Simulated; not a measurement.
# What HF and r²SCAN cost for Al2H4F2

Al2H4F2 has 8 atoms, and is taken here as neutral and with spin multiplicity 1. A run at the r²SCAN-D4/def2-SVP level (84 basis functions) took 2.4 s, on 2 threads of an Intel Xeon Platinum 8259CL (Cascade Lake). Every run below took under ten seconds.

Neighbour distances: Al–Al 2.63 Å, Al–F 1.64 to 1.82 Å, Al–H 1.52 to 1.75 Å. Single points, computed with an electronic-structure code. Each run used 2 threads of an Intel Xeon Platinum 8259CL (Cascade Lake).
- r²SCAN-D4 (def2-SVP, 84 functions; no search from other starts): 2.4 s; energy −686.64497 hartree, HOMO–LUMO gap 6.23 eV
- HF (STO-3G, 32 functions): 0.26 s; energy −676.54087 hartree

No ratio is drawn from the two times, since the runs differ in settings.

The r²SCAN-D4/def2-SVP run was launched with `dft run input.yaml --threads 2 --pin off --max-ram 5220MiB --events-out events.jsonl --progress --plain --runs-dir runs`.

Each time is the wall time of a single run on a shared host, where other jobs can slow it. The program was a development build of December 2026, and later builds may differ in speed. Unless noted, its times include a search for a lower state from other starts. Results belong to these settings; their convergence is not shown here.
